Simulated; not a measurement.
# Timings for Al5As5: PBE, PBE0 and more

Al5As5 has 10 atoms, and is taken here with a charge of −1 and with spin multiplicity 2. A run at the PBE0-D4/def2-SVP level (250 basis functions) took 32 s, on 4 threads of an Intel Xeon Platinum 8488C (Sapphire Rapids), building on an earlier run. Every run below took under a minute.

Neighbour distances: Al–As 2.29 to 2.34 Å, Al–Al 2.79 to 2.89 Å. Single points, run with an electronic-structure code. Settings: unrestricted; no search from other starts. Hardware for each run: 4 threads of an Intel Xeon Platinum 8488C (Sapphire Rapids).
- PBE-D4 (def2-SVP, 250 functions; started from an earlier run): 8.0 s; energy −12387.81440 hartree
- r²SCAN-D4 (def2-SVP, 250 functions; started from an earlier run): 23 s; energy −12390.00627 hartree
- HF (6-31G, 200 functions): 20 s; energy −12378.92818 hartree
- B3LYP-D4 (6-31G, 200 functions): 16 s; energy −12390.23490 hartree
- PBE0-D4 (def2-SVP, 250 functions; started from an earlier run; also forces): 32 s; energy −12388.23494 hartree

With matching settings and hardware, B3LYP-D4/6-31G took about 0.79 times as long as HF/6-31G. A ratio under one can come from fewer iterations or a quieter host. No ratio to HF/6-31G is drawn for PBE0-D4/def2-SVP, since the runs differ in settings.

The PBE0-D4/def2-SVP run was launched with `dft run in.yaml --threads 4 --pin off --events-out ev --progress --plain --max-ram 6963MiB`.

Each time is the wall time of a single run on a host shared with other jobs, which makes it rough. The program was a development build of December 2026, and later builds may differ in speed. Results belong to these settings; their convergence is not shown here.
